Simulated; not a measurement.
# Al7As7: results and run times by method

Al7As7 has 14 atoms, and is taken here as neutral and with spin multiplicity 3, which need not be its ground state. A run at the PBE0-D4/def2-TZVP level (595 basis functions) took 26 s, on one NVIDIA H100 GPU and 2 threads of an AMD EPYC 7R13 (Zen 3). Every run below took under a minute.

Neighbour distances: As–As 2.65 Å, Al–As 2.35 to 2.56 Å, Al–Al 2.64 to 2.90 Å. Single points, run with an electronic-structure code. Settings: def2-TZVP (595 functions); unrestricted; no search from other starts; density fitting. Each run used one NVIDIA H100 GPU and 2 threads of an AMD EPYC 7R13 (Zen 3).
- PBE-D4 (started from an earlier run): 12 s; energy −17345.43859 hartree
- PBE0-D4: 26 s; energy −17346.01019 hartree

No ratio is drawn from the two times, since the runs differ in settings.

The PBE0-D4 run was launched with `dft run in.yaml --threads 2 --pin off --events-out ev --progress --plain --max-ram 32768MiB --backend cuda --devices 0, --max-vram 18GiB`.

Each time is the wall time of a single run on a host shared with other jobs, which makes it rough. Other jobs may have used the GPU too. The times of the program are those of a development build of December 2026. The results hold for the settings shown, and need not be converged.
